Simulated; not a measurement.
# C3H8Ge at 2 levels of theory: results, times and hardware

C3H8Ge has 12 atoms, and is taken here with a charge of −1 and with spin multiplicity 2. A run at the PBE-QIDH/def2-SVPD level (162 basis functions) needed 33 s, on 4 threads of an AMD EPYC 7B13 (Zen 3). Every run below took under a minute.

Neighbour distances: Ge–C 1.95 Å, C–C 1.33 to 1.50 Å, Ge–H 1.54 Å, C–H 1.08 to 1.09 Å. Single points, computed with an electronic-structure code. Settings: unrestricted. Hardware for each run: 4 threads of an AMD EPYC 7B13 (Zen 3).
- B3LYP-D3(BJ)-ATM (STO-3G, 41 functions; also forces): 0.80 s; energy −2170.52554 hartree
- PBE-QIDH (def2-SVPD, 162 functions; 12 frozen orbitals): 33 s; energy −2194.91227 hartree

No cost ratio is given, since the runs differ in settings.

The PBE-QIDH/def2-SVPD run was launched with `dft run in.yaml --threads 4 --pin off --events-out ev --progress --plain --max-ram 10444MiB`.

Each time is the wall time of a single run on a shared host, where other jobs can slow it. The program was a development build of December 2026, and later builds may differ in speed. Unless noted, its times include a search for a lower state from other starts. Results belong to these settings; their convergence is not shown here.
